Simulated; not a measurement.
# How long does r²SCAN take for Si2HOClF?

Si2HOClF (SMILES O[Si](F)=[Si+]Cl) has 6 atoms, and is taken here with a charge of +1 and with spin multiplicity 1. A run at the r²SCAN-D4/def2-SVP level (87 basis functions) finished in 6.0 s, on 1 thread of an AMD EPYC (Zen 3).

Neighbour distances include: Si–Cl 1.98 Å, Si–Si 2.33 Å, Si–F 1.60 Å, Si–O 1.57 Å. Single points, computed with an electronic-structure code. Each one ran with 1 thread of an AMD EPYC (Zen 3).

| Method | Basis | Energy (hartree) | HOMO–LUMO gap (eV) | Wall time | Notes |
| --- | --- | --- | --- | --- | --- |
| r²SCAN-D4 | def2-SVP (87 functions) | −1214.01325 | 2.21 | 6.0 s | no search from other starts |
| HF | STO-3G (38 functions) | −1198.09053 | – | 0.78 s |  |

No ratio is drawn from the two times, since the runs differ in settings.

The r²SCAN-D4/def2-SVP run was launched with `dft run input.yaml --threads 1 --pin off --max-ram 2610MiB --events-out events.jsonl --progress --plain --runs-dir runs`.

Each time is the wall time of a single run on a shared host, where other jobs can slow it. The times of the program are those of a development build of December 2026. Unless noted, its times include a search for a lower state from other starts. Results belong to these settings; their convergence is not shown here.
